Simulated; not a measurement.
# The cost of calculations on C3H8AlF

C3H8AlF has 13 atoms, and is taken here as neutral and with spin multiplicity 1. A run at the CCSD(T)/def2-TZVPP level (278 basis functions) took 3.8 min, on 4 threads of an Arm Neoverse V1. Every run below took under five minutes.

Neighbour distances include: Al–F 1.67 Å, Al–C 2.44 Å, C–C 1.34 to 1.49 Å, Al–H 1.59 Å. Single points, run with an electronic-structure code. Hardware for each run: 4 threads of an Arm Neoverse V1.

| Method | Basis | Energy (hartree) | Correlation energy (hartree) | HOMO–LUMO gap (eV) | Dipole (D) | Wall time | Notes |
| --- | --- | --- | --- | --- | --- | --- | --- |
| PBE-D4 | def2-TZVPP (278 functions) | −461.14990 | – | 4.47 | 3.82 | 3.0 s | also forces |
| r²SCAN-D4 | def2-TZVPP (278 functions) | −461.40873 | – | 4.97 | 3.94 | 6.0 s | also forces |
| B3LYP-D4 | def2-TZVPP (278 functions) | −461.60097 | – | 6.37 | 3.92 | 5.5 s | also forces |
| PBE0-D4 | def2-TZVPP (278 functions) | −461.19437 | – | 6.75 | – | 3.4 s |  |
| ωB97X-V | def2-TZVPP (278 functions) | −461.44287 | – | 11.42 | – | 9.5 s |  |
| B2PLYP | def2-TZVPP (278 functions) | −461.26664 | – | – | – | 6.5 s | 9 frozen orbitals |
| MP2 | def2-QZVPP (538 functions) | −460.70450 | −0.91846 | – | – | 29 s | 9 frozen orbitals |
| CCSD(T) | def2-TZVPP (278 functions) | −460.70203 | −0.93409 | – | – | 3.8 min | 9 frozen orbitals |

On like hardware and at like settings, r²SCAN-D4/def2-TZVPP took about 2.0 times as long as PBE-D4/def2-TZVPP, and B3LYP-D4/def2-TZVPP about 1.8 times. No ratio to PBE-D4/def2-TZVPP is drawn for the other higher levels, since the runs differ in settings.

The CCSD(T)/def2-TZVPP run was launched with `dft run in.yaml --threads 4 --pin off --events-out ev --progress --plain --max-ram 10444MiB`.

Each time is the wall time of a single run on a host shared with other jobs, which makes it rough. The times of the program are those of a development build of December 2026. Unless noted, its times include a search for a lower state from other starts. The results hold for the settings shown, and need not be converged.
